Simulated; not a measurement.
What r²SCAN and MP2 cost for CH2F2N2

CH2F2N2 (SMILES NN=C(F)F) has 7 atoms, and is taken here as neutral and with spin multiplicity 1. A run at the MP2/def2-TZVPP level (183 basis functions) needed 11 s, on 1 thread of an AMD EPYC (Zen 3).

Neighbour distances: C–F 1.31 to 1.33 Å, N–N 1.37 Å, C–N 1.25 Å, N–H 1.02 Å. Single points, run with an electronic-structure code. Each run used 1 thread of an AMD EPYC (Zen 3).

Method   Basis                       Energy (hartree)  Correlation energy (hartree)  HOMO–LUMO gap (eV)  Dipole (D)  Wall time  Notes
PBE0     def2-TZVPD (209 functions)  −348.24344        –                             7.16                2.10        17 s       also forces
MP2      def2-TZVPP (183 functions)  −347.95525        −1.05738                      –                   –           11 s       5 frozen orbitals
CCSD(T)  def2-SVP (80 functions)     −347.33893        −0.86752                      –                   –           16 s       5 frozen orbitals

No ratio to PBE0/def2-TZVPD is drawn for MP2/def2-TZVPP or CCSD(T)/def2-SVP, since the runs differ in settings.

Another geometry was used too. Neighbour distances: C–F 1.32 to 1.35 Å, N–N 1.35 Å, C–N 1.24 Å, N–H 1.01 to 1.02 Å. Single point, computed with an electronic-structure code. Settings: def2-SVP (80 functions); no search from other starts. r²SCAN-D4 took 4.2 s on 1 thread of an AMD EPYC (Zen 3). Result: energy −348.01415 hartree.

The MP2/def2-TZVPP run was launched with:
    dft run input.yaml --threads 1 --pin off --max-ram 2610MiB --events-out events.jsonl --progress --plain --runs-dir runs

Each time is the wall time of a single run on a host shared with other jobs, which makes it rough. The times of the program are those of a development build of December 2026. Unless noted, its times include a search for a lower state from other starts. Results belong to these settings; their convergence is not shown here.
